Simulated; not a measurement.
# How long does RPA@PBE take for C6H16FeN6S2?

C6H16FeN6S2 has 31 atoms, and is taken here with a charge of +1 and with spin multiplicity 6, which need not be its ground state. A run at the RPA@PBE/def2-SVP level (315 basis functions) took 15 s, on one NVIDIA H100 GPU and 2 threads of an AMD EPYC 7R13 (Zen 3), building on an earlier run.

Neighbour distances include: Fe–N 1.92 to 2.29 Å, C–S 1.58 Å, C–N 1.20 to 1.48 Å, C–C 1.52 Å. Single points, run with an electronic-structure code. Settings: unrestricted; no search from other starts; started from an earlier run. Hardware for each run: one NVIDIA H100 GPU and 2 threads of an AMD EPYC 7R13 (Zen 3).
- PBE-D4 (def2-SVP, 315 functions): 13 s; energy −2624.75613 hartree
- r²SCAN-D4 (def2-TZVP, 587 functions; density fitting; also forces): 20 s; energy −2626.69625 hartree
- PBE0-D4 (def2-SVP, 315 functions): 16 s; energy −2624.85440 hartree
- MP2 (def2-SVP, 315 functions; 27 frozen orbitals): 14 s; energy −2622.19880 hartree, correlation energy −2.36468 hartree
- RPA@PBE (def2-SVP, 315 functions; 27 frozen orbitals): 15 s; energy −2623.43148 hartree, correlation energy −3.88716 hartree

No ratio to PBE-D4/def2-SVP is drawn for the higher levels, because of different settings or a start from an earlier run.

Another geometry was used too. Neighbour distances include: Fe–N 1.77 to 2.28 Å, C–S 1.57 to 1.73 Å, C–N 1.31 to 1.56 Å, C–C 1.46 to 1.68 Å. The geometry need not be a minimum. Single point with forces, computed with an electronic-structure code. Settings: def2-mTZVP (353 functions); unrestricted; no search from other starts. PBE0-DH (27 frozen orbitals) took 21 s on one NVIDIA H100 GPU and 2 threads of an AMD EPYC 7R13 (Zen 3). Result: energy −2625.30624 hartree.

The RPA@PBE/def2-SVP run was launched with `dft run in.yaml --threads 2 --pin off --events-out ev --progress --plain --max-ram 32768MiB --backend cuda --devices 0, --max-vram 18GiB`.

Times are wall-clock times, each measured once on a host shared with other jobs, which makes it rough. Other jobs may have used the GPU too. The times of the program are those of a development build of December 2026. Results belong to these settings; their convergence is not shown here.
